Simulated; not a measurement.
# The cost of calculations on AgZn23S24

The system is a supercell of composition AgZn23S24 with a charge of −1 per cell. A run at the r²SCAN level (48 atoms, 3×2×2 k mesh) took 5.6 min, on 4 threads of an Arm Neoverse V1. Every run below took under ten minutes.

Starting cell: 48 atoms, edges of 7.622, 11.433 and 12.468 Å, angles of 90°, 90° and 120°, 19.60 Å³ per atom. Relaxation of the atoms, run with an electronic-structure code. Further output: populations and field gradients. Settings: plane waves to 420 eV with PAW; a 3×2×2 k mesh; no spin polarisation. PBE took 6.4 min on 4 threads of an Arm Neoverse V1. Result: gap 1.56 eV.

Cell: 48 atoms, edges of 7.622, 11.433 and 12.468 Å, angles of 90°, 90° and 120°, 19.60 Å³ per atom. Its atoms' positions may differ from those above. Single point with forces, stress, populations, fields on a grid and field gradients, computed with an electronic-structure code. Settings: plane waves to 500 eV with PAW; a 3×2×2 k mesh; no spin polarisation. r²SCAN took 5.6 min on 4 threads of an Arm Neoverse V1. Result: gap 2.07 eV, largest force 0.121 eV/Å.

The r²SCAN run was launched with `dft run input.yaml --threads 4 --pin off --max-ram 8192MiB --backend cpu --events-out ev --progress --plain --runs-dir out`.

Times are wall-clock times, each measured once on a host shared with other jobs, which makes it rough. The times of the program are those of a development build of December 2026. Gaps lie between the cell's highest filled and lowest empty level on the k mesh. Results belong to these settings; their convergence is not shown here.
